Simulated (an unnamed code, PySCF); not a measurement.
# C4H9FSi at 5 levels of theory: results, times and hardware

C4H9FSi (SMILES CC1[SiH2]CC1F) has 15 atoms, and is taken here as neutral and with spin multiplicity 1. A run at the CCSD(T)/def2-SVP level (133 basis functions) took 14 s in the unnamed code, on 4 threads of an Arm Neoverse V2.

Neighbour distances include: Si–C 1.91 to 1.92 Å, C–F 1.38 Å, C–C 1.52 to 1.54 Å, Si–H 1.46 Å. NMR calculations, computed with PySCF 2.14.0 (with in-house routines). Settings: density fitting. Each one ran with 1 thread of an Arm Neoverse V1.

| Method | Basis | Mean C shielding (ppm) | Mean H shielding (ppm) | HOMO–LUMO gap (eV) |
| --- | --- | --- | --- | --- |
| KT3 | Sadlej pVTZ (233 functions) | 157.8 | 29.27 | 5.81 |
| PBE0 | MINI (43 functions) | 192.0 | 28.64 | 9.12 |

Another geometry was used too. Neighbour distances include: Si–C 1.91 to 1.92 Å, C–F 1.39 Å, C–C 1.52 to 1.55 Å, Si–H 1.50 Å. Single points, run with the unnamed code. Each run used 4 threads of an Arm Neoverse V2.

| Method | Basis | Energy (hartree) | Correlation energy (hartree) | Wall time | Notes |
| --- | --- | --- | --- | --- | --- |
| MP2 | def2-TZVPP (323 functions) | −546.22709 | −1.05773 | 5.4 s | 10 frozen orbitals |
| CCSD(T) | def2-SVP (133 functions) | −545.70902 | −0.93775 | 14 s | 10 frozen orbitals |

No ratio is drawn from the two times, since the runs differ in settings.

Neighbour distances include: Si–C 1.91 to 1.92 Å, C–F 1.38 Å, C–C 1.52 to 1.54 Å, Si–H 1.46 Å. Single point, run with the unnamed code. Settings: def2-SVP (133 functions); no search from other starts. r²SCAN-D4 took 1.3 s on 4 threads of an Arm Neoverse V2. Result: energy −546.70131 hartree.

The CCSD(T)/def2-SVP run was launched with `dft run input.yaml --threads 4 --pin off --max-ram 7830MiB --events-out events.jsonl --progress --plain --runs-dir runs`.

Times are wall-clock times, each measured once on a shared host, where other jobs can slow it. The times of the unnamed code are those of a development build of December 2026. Unless noted, its times include a search for a lower state from other starts. The results hold for the settings shown, and need not be converged.
